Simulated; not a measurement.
GeNHOF: results and run times by method

GeNHOF (SMILES N=[O+][Ge][F]) has 5 atoms, and is taken here with a charge of +1 and with spin multiplicity 3, which need not be its ground state. A run at the r²SCAN-D4/def2-SVP level (79 basis functions) needed 8.4 s, on 1 thread of an AMD EPYC (Zen 3).

Neighbour distances: Ge–F 1.74 Å, Ge–O 2.19 Å, N–O 1.22 Å, N–H 1.03 Å. Single points, computed with an electronic-structure code. Settings: unrestricted. Each run used 1 thread of an AMD EPYC (Zen 3).

Method     Basis                    Energy (hartree)  Wall time  Notes
r²SCAN-D4  def2-SVP (79 functions)  −2306.50266       8.4 s      no search from other starts
HF         STO-3G (34 functions)    −2277.68229       2.7 s

No cost ratio is given, since the runs differ in settings.

The r²SCAN-D4/def2-SVP run was launched with:
    dft run input.yaml --threads 1 --pin off --max-ram 2610MiB --events-out events.jsonl --progress --plain --runs-dir runs

Each time is the wall time of a single run on a host shared with other jobs, which makes it rough. The program was a development build of December 2026, and later builds may differ in speed. Unless noted, its times include a search for a lower state from other starts. The results hold for the settings shown, and need not be converged.
